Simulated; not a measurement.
# How long does CCSD(T) take for CH6O4Zr?

CH6O4Zr (SMILES C[O][Zr]([OH])([OH])[OH]) has 12 atoms, and is taken here as neutral and with spin multiplicity 1. A run at the CCSD(T)/def2-SVP level (131 basis functions) finished in 29 s, on 4 threads of an Arm Neoverse V2.

Neighbour distances: Zr–O 1.92 to 1.93 Å, C–O 1.39 Å, O–H 0.95 Å, C–H 1.10 Å. Single points, run with an electronic-structure code. Settings: core potential. Hardware for each run: 4 threads of an Arm Neoverse V2.

| Method | Basis | Energy (hartree) | Correlation energy (hartree) | HOMO–LUMO gap (eV) | Dipole (D) | Wall time | Notes |
| --- | --- | --- | --- | --- | --- | --- | --- |
| LDA | def2-TZVPP (295 functions) | −387.44483 | – | 5.73 | – | 1.8 s |  |
| BLYP-D4 | def2-TZVPP (295 functions) | −390.01066 | – | 5.55 | – | 3.2 s |  |
| B97M-V | def2-TZVPP (295 functions) | −389.99850 | – | 6.15 | – | 15 s |  |
| r²SCAN-D4 | def2-TZVPP (295 functions) | −389.93977 | – | 6.58 | 0.10 | 7.0 s | also forces |
| HSE06-D4 | def2-TZVPP (295 functions) | −389.68547 | – | 7.13 | – | 4.3 s |  |
| PBE0-D4 | def2-TZVPP (295 functions) | −389.70312 | – | 7.86 | – | 4.0 s |  |
| r²SCAN0-D4 | def2-TZVPP (295 functions) | −389.84583 | – | 8.46 | – | 7.0 s |  |
| PBE-QIDH | def2-TZVPP (295 functions) | −389.59646 | – | – | – | 8.5 s | 5 frozen orbitals |
| MP2 | def2-TZVPP (295 functions) | −389.25523 | −1.49122 | – | – | 5.0 s | 5 frozen orbitals |
| RPA@PBE | def2-TZVPP (295 functions) | −389.94123 | −2.27100 | – | – | 9.5 s | 5 frozen orbitals |
| CCSD(T) | def2-SVP (131 functions) | −388.53217 | −1.20048 | – | – | 29 s | 5 frozen orbitals |

On like hardware and at like settings, PBE-QIDH/def2-TZVPP took about 4.9 times as long as LDA/def2-TZVPP, MP2/def2-TZVPP about 2.8 times and RPA@PBE/def2-TZVPP about 5.4 times. No ratio to LDA/def2-TZVPP is drawn for r²SCAN-D4/def2-TZVPP or CCSD(T)/def2-SVP, since the runs differ in settings.

The CCSD(T)/def2-SVP run was launched with `dft run in.yaml --threads 4 --pin off --events-out ev --progress --plain --max-ram 11315MiB`.

Each time is the wall time of a single run on a shared host, where other jobs can slow it. The times of the program are those of a development build of December 2026. Unless noted, its times include a search for a lower state from other starts. The results hold for the settings shown, and need not be converged.
